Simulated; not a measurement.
# C6H14N2: results and run times by method

C6H14N2 (SMILES CCCN=NCCC) has 22 atoms, and is taken here as neutral and with spin multiplicity 3, which need not be its ground state. A run at the BCCD(T)/6-31++G** level (228 basis functions) finished in 2.3 min, on one NVIDIA H100 GPU and 2 threads of an AMD EPYC 7R13 (Zen 3). Every run below took under five minutes.

Neighbour distances: N–N 1.23 Å, C–N 1.46 Å, C–C 1.51 to 1.52 Å, C–H 1.09 to 1.10 Å. Single point, computed with an electronic-structure code. Settings: 6-31++G** (228 functions); unrestricted. BCCD(T) (8 frozen orbitals) took 2.3 min on one NVIDIA H100 GPU and 2 threads of an AMD EPYC 7R13 (Zen 3). Result: energy −345.47266 hartree, correlation energy −1.31733 hartree.

Another geometry was used too. Neighbour distances: N–N 1.14 Å, C–N 1.48 to 1.61 Å, C–C 1.33 to 1.53 Å, C–H 0.90 to 1.32 Å. The geometry need not be a minimum. Single point with forces, computed with an electronic-structure code. Settings: ANO-RCC-VTZP (436 functions); restricted open-shell. PBE0-D3(BJ) took 24 s on one NVIDIA H100 GPU and 2 threads of an AMD EPYC 7R13 (Zen 3). Result: energy −346.04464 hartree, dipole 1.18 D.

The BCCD(T)/6-31++G** run was launched with `dft run in.yaml --threads 2 --pin off --events-out ev --progress --plain --max-ram 22528MiB --backend cuda --devices 0, --max-vram 18GiB`.

Each time is the wall time of a single run on a shared host, where other jobs can slow it. Other jobs may have used the GPU too. The program was a development build of December 2026, and later builds may differ in speed. Unless noted, its times include a search for a lower state from other starts. Results belong to these settings; their convergence is not shown here.
